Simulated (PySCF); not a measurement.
# The cost of calculations on C7H7FO

C7H7FO (SMILES C#CC1CC(F)C2OC12) has 16 atoms, and is taken here as neutral and with spin multiplicity 1. An NMR calculation at the PBE0/pcSseg-1 level (188 basis functions) took 49 s in PySCF, on 1 thread of an Intel Xeon Platinum 8259CL (Cascade Lake). Every run below took under five minutes.

Neighbour distances: C–F 1.38 Å, C–O 1.40 Å, C–C 1.20 to 1.55 Å, C–H 1.05 to 1.10 Å. NMR calculations with field gradients, computed with PySCF 2.14.0 (with in-house routines). Settings: density fitting. Each one ran with 1 thread of an Intel Xeon Platinum 8259CL (Cascade Lake).

| Method | Basis | Mean C shielding (ppm) | Mean H shielding (ppm) | HOMO–LUMO gap (eV) | Wall time | Notes |
| --- | --- | --- | --- | --- | --- | --- |
| KT3 | 6-31G (95 functions) | 140.3 | 30.17 | 6.69 | 31 s |  |
| PW91 | IGLO-II (240 functions) | 118.4 | 29.12 | 6.29 | 75 s |  |
| PBE0 | pcSseg-1 (188 functions) | 122.6 | 28.76 | 8.78 | 49 s | also fields on a grid |

No ratio to KT3/6-31G is drawn for PBE0/pcSseg-1, since the runs differ in settings.

Each time is the wall time of a single run on a shared host, where other jobs can slow it. Results belong to these settings; their convergence is not shown here.
